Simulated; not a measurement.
# The cost of calculations on Ta2SiN2

The system is a crystal of composition Ta2SiN2. A run at the r²SCAN level (10 atoms, 8×8×4 k mesh) needed 2.0 min, on 1 thread of an Intel Xeon at 2.5 GHz (Skylake/Cascade Lake). Every run below took under five minutes.

Cell: 10 atoms, space group Pmmn, edges of 3.769, 4.293 and 8.626 Å, angles of 90°, 13.96 Å³ per atom. Single points with forces and stress, run with an electronic-structure code. Settings: no spin polarisation. Each run used 1 thread of an Intel Xeon at 2.5 GHz (Skylake/Cascade Lake).

| Method | Basis | k mesh | Gap (eV) | Pressure (GPa) | Largest force (eV/Å) | Wall time |
| --- | --- | --- | --- | --- | --- | --- |
| PBE | PAW, 420 eV | 6×6×4 | none | 0.1 | 0.075 | 39 s |
| r²SCAN | PAW, 500 eV | 8×8×4 | none | −3.6 | 0.190 | 2.0 min |

No cost ratio is given, since the runs differ in settings.

The r²SCAN run was launched with `dft run input.yaml --threads 1 --pin off --max-ram 2560MiB --backend cpu --events-out ev --progress --plain --runs-dir out`.

Each time is the wall time of a single run on a host shared with other jobs, which makes it rough. The program was a development build of December 2026, and later builds may differ in speed. The results hold for the settings shown, and need not be converged.
